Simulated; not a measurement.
# CH2NSi: results and run times by method

CH2NSi (SMILES [C]#[Si]N) has 5 atoms, and is taken here as neutral and with spin multiplicity 2. A run at the B3LYP-D4/def2-TZVPP level (132 basis functions) finished in 12 s, on 2 threads of an Intel Xeon at 2.6 GHz. Every run below took under a minute.

Neighbour distances: Si–N 1.70 Å, Si–C 1.83 Å, N–H 1.01 Å. Single points, run with an electronic-structure code. Settings: def2-TZVPP (132 functions); unrestricted. Each run used 2 threads of an Intel Xeon at 2.6 GHz.
- PBE-D4: 9.0 s; energy −383.14566 hartree
- r²SCAN-D4: 18 s; energy −383.32774 hartree
- B3LYP-D4: 12 s; energy −383.43376 hartree
- PBE0-D4: 11 s; energy −383.17235 hartree
- ωB97M-V: 19 s; energy −383.34726 hartree

No ratio to PBE-D4 is drawn for the higher levels, because of searches for a lower state. ⟨S²⟩ of the unrestricted determinant reaches 1.53, against 0.75 for a pure spin state.

The B3LYP-D4 run was launched with `dft run in.yaml --threads 2 --pin off --events-out ev --progress --plain --max-ram 4352MiB`.

Times are wall-clock times, each measured once on a host shared with other jobs, which makes it rough. The program was a development build of December 2026, and later builds may differ in speed. Unless noted, its times include a search for a lower state from other starts. Results belong to these settings; their convergence is not shown here.
